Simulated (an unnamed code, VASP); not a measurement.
# Timings for LuP: PBE, HSE06 and more

The system is a crystal of composition LuP. A run at the HSE06 level (2 atoms, 4×4×4 k mesh) needed 26 min in VASP, with 1 MPI rank on an Intel Xeon (Emerald Rapids).

Cell: 2 atoms, space group Pm-3m, edges of 3.393 Å, angles of 90°, 19.53 Å³ per atom. Single points, computed with VASP 6.6.1. Settings: no spin polarisation. Each one ran with 1 MPI rank on an Intel Xeon (Emerald Rapids).
- PBE (plane waves to 600 eV with PAW (Lu, P); 4×4×4 mesh): 17 s; no gap, pressure 0.2 GPa
- r²SCAN (plane waves to 660 eV with PAW (Lu, P); 6×6×6 mesh; also fields on a grid): 88 s; no gap, pressure 0.5 GPa
- HSE06 (plane waves to 520 eV with PAW (Lu, P); 4×4×4 mesh): 26 min; gap 0.10 eV, pressure 1.7 GPa

No ratio to PBE is drawn for r²SCAN or HSE06, since the runs differ in settings. The times of r²SCAN and HSE06 include a first step with PBE, which took 22 s and 7.5 s.

Starting cell: 2 atoms, space group Pm-3m, edges of 3.403 Å, angles of 90°, 19.71 Å³ per atom. Relaxations of cell and atoms, run with the unnamed code. Settings: no spin polarisation.
- PBE (plane waves to 420 eV with PAW; 16×16×16 mesh): relaxed volume 19.65 Å³/atom, no gap
- r²SCAN (plane waves to 500 eV with PAW; 8×8×8 mesh): relaxed volume 19.53 Å³/atom, no gap

Each step of the HSE06 run was launched with `mpirun -np 1 vasp_std > vasp.out`.

Each time is the wall time of a single run on a shared host, where other jobs can slow it. Gaps are read on the k mesh, which can miss the band edges. The 4×4×4 mesh is coarse, and a denser one would cost more. Results belong to these settings; their convergence is not shown here.
